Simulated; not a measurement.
# Timings for SnSi2H7: HF and r²SCAN

SnSi2H7 (SMILES [SiH2][SiH3].[SnH2]) has 10 atoms, and is taken here as neutral and with spin multiplicity 2. A run at the r²SCAN-D4/def2-SVP level (97 basis functions) finished in 4.5 s, on 2 threads of an Arm Neoverse V2. Every run below took under ten seconds.

Neighbour distances: Si–Si 2.27 Å, Sn–H 1.82 Å, Si–H 1.46 to 1.52 Å. No bond of normal length joins Si2H5 and SnH2, which come within 2.41 Å. Single points, computed with an electronic-structure code. Settings: unrestricted. Each one ran with 2 threads of an Arm Neoverse V2.

| Method | Basis | Energy (hartree) | Wall time | Notes |
| --- | --- | --- | --- | --- |
| r²SCAN-D4 | def2-SVP (97 functions) | −797.22003 | 4.5 s | no search from other starts; core potential |
| HF | STO-3G (52 functions) | −6538.43241 | 2.4 s |  |

No cost ratio is given, since the runs differ in settings.

The r²SCAN-D4/def2-SVP run was launched with `dft run input.yaml --threads 2 --pin off --max-ram 4350MiB --events-out events.jsonl --progress --plain --runs-dir runs`.

Each time is the wall time of a single run on a shared host, where other jobs can slow it. The program was a development build of December 2026, and later builds may differ in speed. Unless noted, its times include a search for a lower state from other starts. Results belong to these settings; their convergence is not shown here.
